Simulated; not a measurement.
# How long does B3LYP take for C2H7BO?

C2H7BO has 11 atoms, and is taken here with a charge of −1 and with spin multiplicity 2. A run at the B3LYP/def2-SVP level (91 basis functions) needed 4.8 s, on 1 thread of an Arm Neoverse V1.

Neighbour distances include: C–O 1.37 Å, B–O 1.46 Å, B–C 1.62 Å, C–H 1.11 to 1.12 Å. Single points, computed with an electronic-structure code. Settings: def2-SVP (91 functions); unrestricted. Each run used 1 thread of an Arm Neoverse V1.
- PBE: 4.5 s; energy −180.09865 hartree
- B3LYP: 4.8 s; energy −180.34955 hartree

No ratio is drawn from the two times, because of searches for a lower state.

The B3LYP run was launched with `dft run in.yaml --threads 1 --pin off --max-ram 3480MiB --events-out events.jsonl --progress --plain --runs-dir runs`.

Times are wall-clock times, each measured once on a host shared with other jobs, which makes it rough. The program was a development build of December 2026, and later builds may differ in speed. Unless noted, its times include a search for a lower state from other starts. The results hold for the settings shown, and need not be converged.
